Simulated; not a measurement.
The cost of calculations on C2H5LiSi

C2H5LiSi has 9 atoms, and is taken here as neutral and with spin multiplicity 1. A run at the CCSD(T)/def2-TZVPP level (193 basis functions) needed 43 s, on 2 threads of an Arm Neoverse V1.

Neighbour distances include: Si–C 1.76 to 2.07 Å, C–C 1.33 Å, Li–C 2.14 Å, Si–H 1.48 Å. Single points, computed with an electronic-structure code. Settings: def2-TZVPP (193 functions). Hardware for each run: 2 threads of an Arm Neoverse V1.

Method     Energy (hartree)  Correlation energy (hartree)  HOMO–LUMO gap (eV)  Wall time  Notes
PBE-D4     −375.83432        –                             –                   2.7 s
r²SCAN-D4  −376.02998        –                             –                   5.5 s
B3LYP-D4   −376.15770        –                             –                   2.7 s
PBE0-D4    −375.87107        –                             2.72                2.7 s
ωB97M-V    −376.03630        –                             –                   9.5 s
CCSD(T)    −375.46806        −0.57125                      –                   43 s       7 frozen orbitals

With matching settings and hardware, r²SCAN-D4 took about 2.0 times as long as PBE-D4, ωB97M-V about 3.5 times and CCSD(T) about 16 times.

The CCSD(T) run was launched with:
    dft run in.yaml --threads 2 --pin off --events-out ev --progress --plain --max-ram 4352MiB

Times are wall-clock times, each measured once on a shared host, where other jobs can slow it. The times of the program are those of a development build of December 2026. Unless noted, its times include a search for a lower state from other starts. Results belong to these settings; their convergence is not shown here.
